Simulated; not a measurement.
CH3F2S at 2 levels of theory: results, times and hardware

CH3F2S has 7 atoms, and is taken here as neutral and with spin multiplicity 2. A geometry optimisation at the B3LYP-D4/def2-SVP level (75 basis functions) needed 22 s, on 2 threads of an Intel Xeon Platinum 8488C (Sapphire Rapids). Every run below took under five minutes.

Neighbour distances at the start: C–F 1.35 to 1.36 Å, S–H 1.36 Å, C–H 1.09 to 1.11 Å. No bond of normal length joins CH2F2 and HS, which come within 2.36 Å. Geometry optimisation, run with an electronic-structure code. Settings: def2-SVP (75 functions); unrestricted. B3LYP-D4 took 22 s on 2 threads of an Intel Xeon Platinum 8488C (Sapphire Rapids). Result: energy −637.44067 hartree, dipole 1.51 D.

Another geometry was used too. Neighbour distances: C–F 1.31 to 1.32 Å, S–H 1.34 to 1.35 Å, C–H 1.10 Å. No bond of normal length joins H2S and CHF2, which come within 2.20 Å. The geometry need not be a minimum. Single point with forces, run with an electronic-structure code. Settings: def2-SVP (75 functions); unrestricted. PBE0-D4 took 99 s on 4 threads of an Arm Neoverse N1. Result: energy −636.99585 hartree.

The B3LYP-D4 run was launched with:
    dft run input.yaml --threads 2 --pin off --max-ram 3072MiB --backend cpu --events-out ev --progress --plain --runs-dir out

Each time is the wall time of a single run on a host shared with other jobs, which makes it rough. The times of the program are those of a development build of December 2026. Unless noted, its times include a search for a lower state from other starts. The results hold for the settings shown, and need not be converged.
